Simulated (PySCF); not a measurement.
# What KT2 and PBE0 cost for C9H16

C9H16 (SMILES CC(C)C1CC2(CC2)C1) has 25 atoms, and is taken here as neutral and with spin multiplicity 1. A run at the PBE0/def2-SVP level (206 basis functions) finished in 17 s in PySCF, on 1 thread of an Intel Xeon Platinum 8581C (Emerald Rapids).

Neighbour distances: C–C 1.49 to 1.54 Å, C–H 1.08 to 1.10 Å. Single point, computed with PySCF 2.14.0 (with in-house routines). Settings: def2-SVP (206 functions); density fitting; continuum solvent, methanol. PBE0 took 17 s on 1 thread of an Intel Xeon Platinum 8581C (Emerald Rapids). Result: energy −351.86704 hartree, HOMO–LUMO gap 9.41 eV, dipole 0.26 D.

The geometry is the same as above. NMR calculation with field gradients, computed with PySCF 2.14.0 (with in-house routines). Settings: pcSseg-1 (233 functions); density fitting; continuum solvent, methanol. KT2 took 40 s on 1 thread of an Intel Xeon Platinum 8581C (Emerald Rapids). Result: mean C shielding 157.7 ppm, mean H shielding 30.41 ppm, HOMO–LUMO gap 7.00 eV.

Times are wall-clock times, each measured once on a shared host, where other jobs can slow it. The results hold for the settings shown, and need not be converged.
